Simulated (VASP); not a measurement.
# CoAl32O48: results and run times by method

The system is a supercell of composition CoAl32O48. A run at the HSE06 level (81 atoms, 1×1×1 k mesh) needed 37 min in VASP, with 8 MPI ranks on an Intel Xeon Platinum 8488C (Sapphire Rapids).

Cell: 81 atoms, edges of 10.361 Å, angles of 55.3°, 8.65 Å³ per atom. Single points with forces, stress and populations, computed with VASP 6.6.1. Settings: a 1×1×1 k mesh; spin-polarised; total moment held.

| Method | Basis | Pressure (GPa) | Largest force (eV/Å) | Net moment (μB) | Wall time | Hardware | Notes |
| --- | --- | --- | --- | --- | --- | --- | --- |
| PBE | PAW (Al, Co, O), 520 eV | 5.5 | 0.032 | 1.00 | 2.5 min | 1 × NVIDIA H100 + 1 MPI rank, AMD EPYC 7R13 (Zen 3) |  |
| r²SCAN | PAW (Al, Co, O), 580 eV | −2.2 | 0.533 | 1.00 | 10 min | 1 × NVIDIA H100 + 1 MPI rank, AMD EPYC 7R13 (Zen 3) | also fields on a grid |
| HSE06 | PAW (Al, Co, O), 520 eV | −2.2 | 0.958 | 1.00 | 37 min | 8 MPI ranks, Intel Xeon Platinum 8488C (Sapphire Rapids) | PRECFOCK = Fast; also field gradients |

No ratio to PBE is drawn for r²SCAN or HSE06, since the runs differ in hardware or settings. The times of r²SCAN and HSE06 include a first step with PBE, which took 3.7 min and 5.3 min. A busy host probably lengthened the runs of PBE and HSE06.

Each step of the HSE06 run was launched with `mpirun -np 8 vasp_std > vasp.out`.

Times are wall-clock times, each measured once on a shared host, where other jobs can slow it. Other jobs may have used the GPU too. The 1×1×1 mesh is coarse, and a denser one would cost more. The results hold for the settings shown, and need not be converged.
